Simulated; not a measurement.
Timings for KBr2: PBE, PBE0 and more

KBr2 has 3 atoms, and is taken here with a charge of −1 and with spin multiplicity 3, which need not be its ground state. A run at the PBE0-D4/def2-TZVPD level (150 basis functions) finished in 10 s, on 2 threads of an Arm Neoverse V1. Every run below took under a minute.

Neighbour distances: Br–Br 2.97 Å, K–Br 3.03 Å. Single points, run with an electronic-structure code. Settings: def2-TZVPD (150 functions); unrestricted; no search from other starts. Hardware for each run: 2 threads of an Arm Neoverse V1.

Method     Energy (hartree)  Wall time  Notes
PBE-D4     −5747.35740       6.0 s      started from an earlier run
r²SCAN-D4  −5748.27950       17 s       started from an earlier run
PBE0-D4    −5747.58031       10 s

No ratio to PBE-D4 is drawn for r²SCAN-D4 or PBE0-D4, because of different settings or a start from an earlier run. The highest filled level lies above zero in at least one run, where the extra charge is then held only by the finite basis.

The PBE0-D4 run was launched with:
    dft run in.yaml --threads 2 --pin off --events-out ev --progress --plain --max-ram 4352MiB

Each time is the wall time of a single run on a shared host, where other jobs can slow it. The times of the program are those of a development build of December 2026. Results belong to these settings; their convergence is not shown here.
